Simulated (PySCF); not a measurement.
[The picture that belongs here is missing.]

C2H6, SMILES `CC`. Rigid stretch of the C1–C2 bond. The two CASSCF(2,2) natural orbitals nearest half filling (orbital 1 the more occupied).

PySCF calculation, cc-pVDZ basis, gas phase; geometry: GFN2-xTB.

> How do the occupations change along the stretch?

2.60 Å: 1.72 and 0.28; 3.20 Å: 1.40 and 0.60; 4.00 Å: 1.13 and 0.87. At the longest distance computed (4.00 Å) they are 1.13 and 0.87, and the effective number of unpaired electrons is 1.9.

> Where does the UHF solution part from RHF?

Between 1.90 Å (⟨S²⟩ = 0, the two coincide) and 2.20 Å (⟨S²⟩ = 0.28); at 4.00 Å ⟨S²⟩ is 1.01 and UHF lies 4.6 eV below RHF.

> How much energy does the stretch cost?

By CASSCF, 4.1 eV from the lowest point of the scan (1.53 Å) to 4.00 Å; RHF gives 8.2 eV. The fragments aren't relaxed and dynamic correlation is missing, so this isn't a bond dissociation energy.
